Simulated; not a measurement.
# Timings for C9H7NO2Ru: PBE, MP2 and more

C9H7NO2Ru has 20 atoms, and is taken here as neutral and with spin multiplicity 3, which need not be its ground state. A run at the MP2/def2-SVP level (234 basis functions) needed 22 s, on 4 threads of an Arm Neoverse V2, building on an earlier run. Every run below took under five minutes.

Neighbour distances include: Ru–C 1.85 to 2.45 Å, C–O 1.15 to 1.16 Å, C–N 1.18 Å, C–C 1.42 to 1.49 Å. Single points, computed with an electronic-structure code. Settings: unrestricted; no search from other starts; core potential; started from an earlier run. Hardware for each run: 4 threads of an Arm Neoverse V2.
- BLYP-D4 (def2-TZVP, 454 functions): 25 s; energy −647.38426 hartree
- PBE-D4 (def2-TZVP, 454 functions): 27 s; energy −646.92480 hartree
- r²SCAN-D4 (def2-TZVP, 454 functions): 58 s; energy −647.27561 hartree
- PBE0-D4 (def2-TZVP, 454 functions): 55 s; energy −646.87283 hartree
- r²SCAN0-D4 (def2-TZVP, 454 functions): 81 s; energy −647.12007 hartree
- MP2 (def2-SVP, 234 functions; 12 frozen orbitals): 22 s; energy −644.85309 hartree, correlation energy −2.15002 hartree

No ratio to PBE-D4/def2-TZVP is drawn for the higher levels, because of different settings or a start from an earlier run. ⟨S²⟩ of the unrestricted determinant reaches 2.22, against 2.00 for a pure spin state.

The MP2/def2-SVP run was launched with `dft run in.yaml --threads 4 --pin off --events-out ev --progress --plain --max-ram 6963MiB`.

Each time is the wall time of a single run on a shared host, where other jobs can slow it. The times of the program are those of a development build of December 2026. The results hold for the settings shown, and need not be converged.
